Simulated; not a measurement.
# What BLYP and B3LYP5 cost for CH3ClFNbS

CH3ClFNbS has 8 atoms, and is taken here with a charge of −1 and with spin multiplicity 2. A run at the B3LYP5/def2-TZVP level (194 basis functions) finished in 18 s, on 4 threads of an Arm Neoverse V1. Every run below took under a minute.

Neighbour distances include: Nb–Cl 2.28 Å, Nb–S 2.13 Å, Nb–F 1.85 Å, Nb–C 2.12 Å. Single points with forces, run with an electronic-structure code. Settings: core potential. Each one ran with 4 threads of an Arm Neoverse V1.
- BLYP-D4 (def2-mTZVP, 124 functions; unrestricted): 6.5 s; energy −1055.38357 hartree
- B3LYP5 (def2-TZVP, 194 functions; restricted open-shell): 18 s; energy −1055.26376 hartree

No ratio is drawn from the two times, since the runs differ in settings.

The B3LYP5/def2-TZVP run was launched with `dft run in.yaml --threads 4 --pin off --events-out ev --progress --plain --max-ram 10444MiB`.

Times are wall-clock times, each measured once on a host shared with other jobs, which makes it rough. The times of the program are those of a development build of December 2026. Unless noted, its times include a search for a lower state from other starts. The results hold for the settings shown, and need not be converged.
